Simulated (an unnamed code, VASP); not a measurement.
# The cost of calculations on CsAg3Te2

The system is a crystal of composition CsAg3Te2. A relaxation of cell and atoms at the r²SCAN+rVV10 level (6 atoms, 6×6×6 k mesh) finished in 59 min in VASP, with 1 MPI rank on an Intel Xeon.

Starting cell: 6 atoms, space group P6/mmm, edges of 6.887, 6.887 and 4.140 Å, angles of 90°, 90° and 120°, 28.34 Å³ per atom. Relaxation of cell and atoms, run with VASP 6.6.1. Settings: plane waves to 550 eV with PAW (Ag, Cs_sv, Te); a 6×6×6 k mesh; no spin polarisation. r²SCAN+rVV10 took 59 min with 1 MPI rank on an Intel Xeon. Result: relaxed volume 29.51 Å³/atom, no gap.

The time of r²SCAN+rVV10 includes a first relaxation with PBE, which took 11 min.

Starting cell: 6 atoms, space group P1, edges of 6.965, 6.872 and 4.135 Å, angles of 90.4°, 90.4° and 121.3°, 28.17 Å³ per atom. Relaxation of cell and atoms, run with the unnamed code. Settings: plane waves to 420 eV with PAW; a 6×6×4 k mesh; no spin polarisation; PBEsol. Result: relaxed volume 32.06 Å³/atom, gap 1.02 eV.

Each step of the r²SCAN+rVV10 run was launched with `mpirun -np 1 vasp_std > vasp.out`.

Each time is the wall time of a single run on a host shared with other jobs, which makes it rough. The unnamed code was a development build of December 2026. Gaps are read on the k mesh, which can miss the band edges. The results hold for the settings shown, and need not be converged.
